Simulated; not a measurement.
# What r²SCAN and MP2 cost for Si2OCl2

Si2OCl2 has 5 atoms, and is taken here as neutral and with spin multiplicity 1. A run at the MP2/def2-TZVPP level (199 basis functions) finished in 9.3 s, on 1 thread of an Intel Xeon Platinum 8259CL (Cascade Lake). Every run below took under a minute.

Neighbour distances: Si–Cl 2.11 Å, Si–O 1.67 Å. Single points, run with an electronic-structure code. Each one ran with 1 thread of an Intel Xeon Platinum 8259CL (Cascade Lake).

| Method | Basis | Energy (hartree) | Correlation energy (hartree) | HOMO–LUMO gap (eV) | Dipole (D) | Wall time | Notes |
| --- | --- | --- | --- | --- | --- | --- | --- |
| PBE0 | def2-TZVPD (218 functions) | −1574.20020 | – | 5.03 | 1.52 | 16 s | also forces |
| MP2 | def2-TZVPP (199 functions) | −1572.74551 | −0.79615 | – | – | 9.3 s | 21 frozen orbitals |
| CCSD(T) | def2-SVP (86 functions) | −1571.97975 | −0.65412 | – | – | 5.4 s | 21 frozen orbitals |

No ratio to PBE0/def2-TZVPD is drawn for MP2/def2-TZVPP or CCSD(T)/def2-SVP, since the runs differ in settings.

Another geometry was used too. Neighbour distances: Si–Cl 2.06 Å, Si–O 1.63 Å. Single point, computed with an electronic-structure code. Settings: def2-SVP (86 functions); no search from other starts. r²SCAN-D4 took 2.2 s on 1 thread of an Intel Xeon Platinum 8259CL (Cascade Lake). Result: energy −1574.05057 hartree, HOMO–LUMO gap 2.83 eV.

The MP2/def2-TZVPP run was launched with `dft run input.yaml --threads 1 --pin off --max-ram 2610MiB --events-out events.jsonl --progress --plain --runs-dir runs`.

Times are wall-clock times, each measured once on a shared host, where other jobs can slow it. The program was a development build of December 2026, and later builds may differ in speed. Unless noted, its times include a search for a lower state from other starts. Results belong to these settings; their convergence is not shown here.
